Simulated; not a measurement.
# How long does CCSD(T) take for C4H3F7?

C4H3F7 has 14 atoms, and is taken here with a charge of +1 and with spin multiplicity 2. A run at the CCSD(T)/def2-TZVPP level (383 basis functions) took 6.7 min, on one NVIDIA H100 GPU and 4 threads of an AMD EPYC 7R13 (Zen 3). Every run below took under ten minutes.

Neighbour distances: C–F 1.34 to 1.37 Å, C–C 1.52 to 1.55 Å, C–H 1.09 Å. Single points, computed with an electronic-structure code. Settings: unrestricted. Each one ran with one NVIDIA H100 GPU and 4 threads of an AMD EPYC 7R13 (Zen 3).

| Method | Basis | Energy (hartree) | Correlation energy (hartree) | Wall time | Notes |
| --- | --- | --- | --- | --- | --- |
| PBE-D4 | def2-TZVPP (383 functions) | −852.24930 | – | 9.0 s |  |
| r²SCAN-D4 | def2-TZVPP (383 functions) | −852.71028 | – | 9.0 s |  |
| B3LYP-D4 | def2-TZVPP (383 functions) | −853.06337 | – | 14 s |  |
| PBE0-D4 | def2-TZVPP (383 functions) | −852.22035 | – | 12 s |  |
| ωB97M-V | def2-TZVPP (383 functions) | −852.82747 | – | 15 s |  |
| B2PLYP | def2-TZVPP (383 functions) | −852.54248 | – | 14 s | 11 frozen orbitals |
| MP2 | def2-QZVPP (717 functions) | −851.72720 | −2.52639 | 28 s | 11 frozen orbitals |
| CCSD(T) | def2-TZVPP (383 functions) | −851.61357 | −2.44900 | 6.7 min | 11 frozen orbitals |

No ratio to PBE-D4/def2-TZVPP is drawn for the higher levels, because of different settings or searches for a lower state.

The CCSD(T)/def2-TZVPP run was launched with `dft run in.yaml --threads 4 --pin off --events-out ev --progress --plain --max-ram 66560MiB --backend cuda --devices 0, --max-vram 37GiB`.

Each time is the wall time of a single run on a host shared with other jobs, which makes it rough. Other jobs may have used the GPU too. The times of the program are those of a development build of December 2026. Unless noted, its times include a search for a lower state from other starts. The results hold for the settings shown, and need not be converged.
